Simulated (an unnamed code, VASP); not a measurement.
# GeH2: results and run times by method

The system is a crystal of composition GeH2. A relaxation of cell and atoms at the r²SCAN level (3 atoms, 18×18×18 k mesh) finished in 34 s in the unnamed code, on 1 thread of a virtual AMD Turin (Zen 5).

Starting cell: 3 atoms, space group Fm-3m, edges of 3.433 Å, angles of 120.1°, 120.1° and 89.8°, 9.52 Å³ per atom. Relaxation of cell and atoms, computed with the unnamed code. Settings: plane waves to 500 eV with PAW; an 18×18×18 k mesh; no spin polarisation. r²SCAN took 34 s on 1 thread of a virtual AMD Turin (Zen 5). Result: relaxed volume 9.55 Å³/atom, no gap.

Starting cell: 3 atoms, space group I4/mmm, edges of 3.343 Å, angles of 116.5°, 116.5° and 96.3°, 9.22 Å³ per atom. Relaxation of cell and atoms, computed with VASP 6.6.1. Settings: plane waves to 600 eV with PAW (Ge_d, H); a 16×16×16 k mesh; no spin polarisation; PBEsol. Result: relaxed volume 9.25 Å³/atom, no gap.

The r²SCAN run was launched with `dft run input.yaml --threads 1 --pin off --max-ram 2560MiB --backend cpu --events-out ev --progress --plain --runs-dir out`.

Each time is the wall time of a single run on a shared host, where other jobs can slow it. The unnamed code was a development build of December 2026, and later builds may differ in speed. Results belong to these settings; their convergence is not shown here.
